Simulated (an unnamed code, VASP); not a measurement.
# Cu3Tl at 2 levels of theory: results, times and hardware

The system is a crystal of composition Cu3Tl. A relaxation of cell and atoms at the r²SCAN level (4 atoms, 12×12×12 k mesh) finished in 63 s in the unnamed code, on 1 thread of an Arm Neoverse V2.

Starting cell: 4 atoms, space group Fm-3m, edges of 4.335 Å, angles of 60°, 14.40 Å³ per atom. Relaxation of cell and atoms, run with the unnamed code. Settings: plane waves to 500 eV with PAW; a 12×12×12 k mesh; no spin polarisation. r²SCAN took 63 s on 1 thread of an Arm Neoverse V2. Result: relaxed volume 14.43 Å³/atom, no gap.

Starting cell: 4 atoms, space group Fm-3m, edges of 4.268 Å, angles of 60°, 13.74 Å³ per atom. Relaxation of cell and atoms, computed with VASP 6.6.1. Settings: plane waves to 600 eV with PAW (Cu, Tl_d); a 6×6×6 k mesh; no spin polarisation; PBE, with 1 MPI rank on an AMD EPYC 7R13 (Zen 3). Result: relaxed volume 15.14 Å³/atom, no gap.

The r²SCAN run was launched with `dft run input.yaml --threads 1 --pin off --max-ram 2560MiB --backend cpu --events-out ev --progress --plain --runs-dir out`.

Each time is the wall time of a single run on a shared host, where other jobs can slow it. The unnamed code was a development build of December 2026, and later builds may differ in speed. The results hold for the settings shown, and need not be converged.
